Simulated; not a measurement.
# How long does CCSD(T) take for CH3AlF2O2?

CH3AlF2O2 has 9 atoms, and is taken here as neutral and with spin multiplicity 1. A run at the CCSD(T)/def2-SVP level (103 basis functions) needed 8.4 s, on 2 threads of an Arm Neoverse V2.

Neighbour distances include: Al–F 1.66 Å, Al–O 1.77 to 1.95 Å, Al–C 2.36 Å, C–O 1.35 to 1.50 Å. Single points, computed with an electronic-structure code. Hardware for each run: 2 threads of an Arm Neoverse V2.
- MP2 (def2-TZVPP, 239 functions; 10 frozen orbitals): 4.2 s; energy −631.76657 hartree, correlation energy −1.21800 hartree
- CCSD(T) (def2-SVP, 103 functions; 10 frozen orbitals): 8.4 s; energy −630.95095 hartree, correlation energy −0.97951 hartree

No cost ratio is given, since the runs differ in settings.

Another geometry was used too. Neighbour distances include: Al–F 1.64 Å, Al–O 1.74 to 1.95 Å, Al–C 2.34 Å, C–O 1.36 to 1.45 Å. Single point, computed with an electronic-structure code. Settings: def2-SVP (103 functions); no search from other starts. r²SCAN-D4 took 1.5 s on 2 threads of an Arm Neoverse V2. Result: energy −632.10008 hartree.

The CCSD(T)/def2-SVP run was launched with `dft run input.yaml --threads 2 --pin off --max-ram 4350MiB --events-out events.jsonl --progress --plain --runs-dir runs`.

Times are wall-clock times, each measured once on a shared host, where other jobs can slow it. The times of the program are those of a development build of December 2026. Unless noted, its times include a search for a lower state from other starts. Results belong to these settings; their convergence is not shown here.
